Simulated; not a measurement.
# CH10AlNSi: results and run times by method

CH10AlNSi (SMILES [AlH3-][NH2+]C[SiH3]) has 14 atoms, and is taken here as neutral and with spin multiplicity 1. A run at the r²SCAN-D4/def2-SVP level (114 basis functions) finished in 1.0 s, on 2 threads of an Intel Xeon 6975P-C (Granite Rapids). Every run below took under ten seconds.

Neighbour distances include: Si–C 1.91 Å, Al–N 2.03 Å, C–N 1.48 Å, Si–H 1.46 to 1.47 Å. Single points, run with an electronic-structure code. Hardware for each run: 2 threads of an Intel Xeon 6975P-C (Granite Rapids).
- r²SCAN-D4 (def2-SVP, 114 functions; no search from other starts): 1.0 s; energy −630.42668 hartree, HOMO–LUMO gap 5.87 eV
- HF (STO-3G, 38 functions): 0.14 s; energy −621.58801 hartree

No ratio is drawn from the two times, since the runs differ in settings.

The r²SCAN-D4/def2-SVP run was launched with `dft run input.yaml --threads 2 --pin off --max-ram 4350MiB --events-out events.jsonl --progress --plain --runs-dir runs`.

Each time is the wall time of a single run on a shared host, where other jobs can slow it. The times of the program are those of a development build of December 2026. Unless noted, its times include a search for a lower state from other starts. Results belong to these settings; their convergence is not shown here.
